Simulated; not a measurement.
# CCuP2 at 4 levels of theory: results, times and hardware

CCuP2 (SMILES [P]=C=[P][Cu]) has 4 atoms, and is taken here as neutral and with spin multiplicity 2. A run at the CCSD(T)/def2-SVP level (81 basis functions) needed 43 s, on 1 thread of an AMD EPYC 7R43 (Zen 3).

Neighbour distances: Cu–P 2.14 Å, C–P 1.60 to 1.70 Å. Single points, computed with an electronic-structure code. Settings: unrestricted. Hardware for each run: 1 thread of an AMD EPYC 7R43 (Zen 3).

| Method | Basis | Energy (hartree) | Correlation energy (hartree) | Dipole (D) | Wall time | Notes |
| --- | --- | --- | --- | --- | --- | --- |
| PBE0 | def2-TZVPD (171 functions) | −2360.76309 | – | 3.71 | 29 s | also forces |
| MP2 | def2-TZVPP (179 functions) | −2359.50113 | −1.23739 | – | 3.5 min | 16 frozen orbitals |
| CCSD(T) | def2-SVP (81 functions) | −2358.47678 | −0.72188 | – | 43 s | 16 frozen orbitals |

No ratio to PBE0/def2-TZVPD is drawn for MP2/def2-TZVPP or CCSD(T)/def2-SVP, since the runs differ in settings. ⟨S²⟩ of the unrestricted determinant reaches 1.40, against 0.75 for a pure spin state. The T1 diagnostic reaches 0.051, so coupled cluster is less dependable here than usual.

Another geometry was used too. Neighbour distances: Cu–P 2.22 Å, C–P 1.59 to 1.67 Å. Single point, run with an electronic-structure code. Settings: def2-SVP (81 functions); unrestricted; no search from other starts. r²SCAN-D4 took 6.9 s on 1 thread of an AMD EPYC 7R43 (Zen 3). Result: energy −2360.70869 hartree.

The CCSD(T)/def2-SVP run was launched with `dft run input.yaml --threads 1 --pin off --max-ram 2610MiB --events-out events.jsonl --progress --plain --runs-dir runs`.

Each time is the wall time of a single run on a host shared with other jobs, which makes it rough. The times of the program are those of a development build of December 2026. Unless noted, its times include a search for a lower state from other starts. Results belong to these settings; their convergence is not shown here.
